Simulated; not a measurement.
How long does CCSD(T) take for CH3BF2Ga?

CH3BF2Ga (SMILES C[B](F)[Ga+][F]) has 8 atoms, and is taken here with a charge of +1 and with spin multiplicity 1. A run at the CCSD(T)/def2-SVP level (103 basis functions) finished in 11 s, on 2 threads of an Arm Neoverse V2.

Neighbour distances include: Ga–F 1.71 Å, Ga–B 2.26 Å, B–F 1.28 Å, B–C 1.53 Å. Single points, computed with an electronic-structure code. Hardware for each run: 2 threads of an Arm Neoverse V2.

Method   Basis                       Energy (hartree)  Correlation energy (hartree)  Wall time  Notes
MP2      def2-TZVPP (214 functions)  −2187.33724       −0.95865                      4.8 s      13 frozen orbitals
CCSD(T)  def2-SVP (103 functions)    −2186.61940       −0.81766                      11 s       13 frozen orbitals

No ratio is drawn from the two times, since the runs differ in settings.

Another geometry was used too. Neighbour distances include: Ga–F 1.73 Å, Ga–B 2.42 Å, B–F 1.26 Å, B–C 1.51 Å. Single point, run with an electronic-structure code. Settings: def2-SVP (103 functions); no search from other starts. r²SCAN-D4 took 1.7 s on 2 threads of an Arm Neoverse V2. Result: energy −2188.52389 hartree, HOMO–LUMO gap 5.16 eV.

The CCSD(T)/def2-SVP run was launched with:
    dft run input.yaml --threads 2 --pin off --max-ram 4350MiB --events-out events.jsonl --progress --plain --runs-dir runs

Times are wall-clock times, each measured once on a shared host, where other jobs can slow it. The times of the program are those of a development build of December 2026. Unless noted, its times include a search for a lower state from other starts. Results belong to these settings; their convergence is not shown here.
